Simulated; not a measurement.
# The cost of calculations on C10H8O

C10H8O (SMILES Oc1ccc2ccccc2c1) has 19 atoms, and is taken here as neutral and with spin multiplicity 3, which need not be its ground state. A run at the PBE0-DH/def2-TZVP level (389 basis functions) needed 75 s, on one NVIDIA H100 GPU and 4 threads of an AMD EPYC 7R13 (Zen 3). Every run below took under five minutes.

Neighbour distances: C–O 1.36 Å, C–C 1.37 to 1.42 Å, O–H 0.96 Å, C–H 1.08 to 1.09 Å. Single points, run with an electronic-structure code. Settings: unrestricted. Each one ran with one NVIDIA H100 GPU and 4 threads of an AMD EPYC 7R13 (Zen 3).
- B97M-V (aug-cc-pVTZ, 690 functions): 57 s; energy −461.17684 hartree
- PBE0-DH (def2-TZVP, 389 functions; 11 frozen orbitals; also forces): 75 s; energy −460.63058 hartree

No cost ratio is given, since the runs differ in settings.

Another geometry was used too. Neighbour distances: C–O 1.37 Å, C–C 1.37 to 1.43 Å, O–H 0.96 Å, C–H 1.08 Å. Single point with forces, computed with an electronic-structure code. Settings: def2-TZVP (389 functions); unrestricted. B3LYP-D4 took 85 s on 4 threads of an Intel Xeon at 2.5 GHz (Skylake/Cascade Lake). Result: energy −461.21363 hartree, dipole 1.23 D.

The PBE0-DH/def2-TZVP run was launched with `dft run in.yaml --threads 4 --pin off --events-out ev --progress --plain --max-ram 41984MiB --backend cuda --devices 0, --max-vram 37GiB`.

Times are wall-clock times, each measured once on a shared host, where other jobs can slow it. Other jobs may have used the GPU too. The times of the program are those of a development build of December 2026. Unless noted, its times include a search for a lower state from other starts. Results belong to these settings; their convergence is not shown here.
